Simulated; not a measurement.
Sc3InN4: results and run times by method

The system is a crystal of composition Sc3InN4. A run at the HSE06 level (8 atoms, 6×6×2 k mesh) finished in 94 s, on 4 threads of an Arm Neoverse V2. Every run below took under five minutes.

Cell: 8 atoms, space group P-6m2, edges of 3.724, 3.724 and 9.141 Å, angles of 90°, 90° and 120°, 13.72 Å³ per atom. Single points with forces and stress, computed with an electronic-structure code. Settings: no spin polarisation.

Method  Basis        k mesh   Gap (eV)  Pressure (GPa)  Largest force (eV/Å)  Wall time  Hardware                    Notes
PBE     PAW, 420 eV  12×12×4  1.34      2.3             0.140                 10 s       4 threads, Arm Neoverse V2  also bands on a path
r²SCAN  PAW, 500 eV  6×6×2    1.70      0.0             0.005                 8.8 s      2 threads, Arm Neoverse V1
HSE06   PAW, 420 eV  6×6×2    2.35      −1.1            0.039                 94 s       4 threads, Arm Neoverse V2  also bands on a path
PBE0    PAW, 420 eV  6×6×2    3.02      −1.2            0.041                 91 s       4 threads, Arm Neoverse V2  also bands on a path

No ratio to PBE is drawn for r²SCAN, HSE06 or PBE0, since the runs differ in hardware or settings.

Starting cell: 8 atoms, space group P-6m2, edges of 3.739, 3.739 and 9.208 Å, angles of 90°, 90° and 120°, 13.93 Å³ per atom. Relaxation of cell and atoms, run with an electronic-structure code. Settings: plane waves to 500 eV with PAW; a 12×12×4 k mesh; no spin polarisation. r²SCAN took 57 s on 4 threads of an Arm Neoverse V2. Result: relaxed volume 13.72 Å³/atom, gap 1.70 eV.

The HSE06 run was launched with:
    dft run input.yaml --threads 4 --pin off --max-ram 6451MiB --backend cpu --events-out ev --progress --plain --runs-dir out

Times are wall-clock times, each measured once on a host shared with other jobs, which makes it rough. The times of the program are those of a development build of December 2026. Gaps are read on the k mesh, which can miss the band edges. The results hold for the settings shown, and need not be converged.
